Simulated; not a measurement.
What HF and r²SCAN cost for SnSi2H3F

SnSi2H3F (SMILES F[SiH2][SnH]=[Si]) has 7 atoms, and is taken here as neutral and with spin multiplicity 1. A run at the r²SCAN-D4/def2-SVP level (91 basis functions) took 1.4 s, on 1 thread of an Intel Xeon 6975P-C (Granite Rapids).

Neighbour distances: Sn–Si 2.56 to 2.63 Å, Si–F 1.63 Å, Sn–H 1.83 Å, Si–H 1.46 Å. Single points, run with an electronic-structure code. Hardware for each run: 1 thread of an Intel Xeon 6975P-C (Granite Rapids).

Method     Basis                    Energy (hartree)  HOMO–LUMO gap (eV)  Wall time  Notes
r²SCAN-D4  def2-SVP (91 functions)  −894.60202        1.18                1.4 s      no search from other starts; core potential
HF         STO-3G (53 functions)    −6634.15746       –                   0.68 s

No cost ratio is given, since the runs differ in settings.

The r²SCAN-D4/def2-SVP run was launched with:
    dft run input.yaml --threads 1 --pin off --max-ram 2610MiB --events-out events.jsonl --progress --plain --runs-dir runs

Each time is the wall time of a single run on a shared host, where other jobs can slow it. The program was a development build of December 2026, and later builds may differ in speed. Unless noted, its times include a search for a lower state from other starts. The results hold for the settings shown, and need not be converged.
